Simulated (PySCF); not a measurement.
# C3H7AlN2O at 2 levels of theory: results, times and hardware

C3H7AlN2O has 14 atoms, and is taken here as neutral and with spin multiplicity 1. A TDDFT calculation at the PBE0/def2-SVPD level (203 basis functions) took 28 s in PySCF, on 1 thread of an Intel Xeon Platinum 8488C (Sapphire Rapids). Every run below took under a minute.

Neighbour distances include: Al–O 1.91 Å, Al–N 2.02 to 2.03 Å, Al–C 2.28 Å, C–O 1.27 Å. TDDFT calculations with polarisability, run with PySCF 2.14.0 (with in-house routines). Settings: density fitting. Hardware for each run: 1 thread of an Intel Xeon Platinum 8488C (Sapphire Rapids).

| Method | Basis | Lowest singlet excitation (eV) | HOMO–LUMO gap (eV) | Wall time | Notes |
| --- | --- | --- | --- | --- | --- |
| KT2 | 3-21G (81 functions) | 4.48 | 4.47 | 7.9 s | 6 singlets; Tamm–Dancoff |
| PBE0 | def2-SVPD (203 functions) | 5.37 | 6.54 | 28 s | 6 singlets and 2 triplets |

No cost ratio is given, since the runs differ in settings.

Times are wall-clock times, each measured once on a shared host, where other jobs can slow it. The results hold for the settings shown, and need not be converged.
